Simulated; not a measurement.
# What PBE and r²SCAN cost for VF3

The system is a crystal of composition VF3. A run at the r²SCAN level (4 atoms, 14×14×14 k mesh) took 2.7 min, on 1 thread of an AMD EPYC 9R45 (Zen 5). Every run below took under five minutes.

Starting cell: 4 atoms, space group I4mm, edges of 4.652 Å, angles of 131.1°, 131.1° and 71.6°, 13.97 Å³ per atom. Relaxation of cell and atoms, run with an electronic-structure code. Further output: populations. Settings: plane waves to 420 eV with PAW; a 6×6×6 k mesh; spin-polarised. PBE took 43 s on 1 thread of an AMD EPYC 9R45 (Zen 5). Result: relaxed volume 16.92 Å³/atom, no gap, net moment 2.00 μB.

Another cell: 4 atoms, space group I4mm, edges of 5.374 Å, angles of 138.2°, 138.2° and 60.7°, 17.07 Å³ per atom. Single point with forces, stress and populations, computed with an electronic-structure code. Settings: plane waves to 500 eV with PAW; a 14×14×14 k mesh; spin-polarised. r²SCAN took 2.7 min on 1 thread of an AMD EPYC 9R45 (Zen 5). Result: no gap, pressure −2.2 GPa, largest force 0.354 eV/Å, net moment 2.00 μB.

The r²SCAN run was launched with `dft run input.yaml --threads 1 --pin off --max-ram 2560MiB --backend cpu --events-out ev --progress --plain --runs-dir out`.

Times are wall-clock times, each measured once on a shared host, where other jobs can slow it. The program was a development build of December 2026, and later builds may differ in speed. With spin, its times can include a search for a lower state. Some runs may not have reached the lowest state. The results hold for the settings shown, and need not be converged.
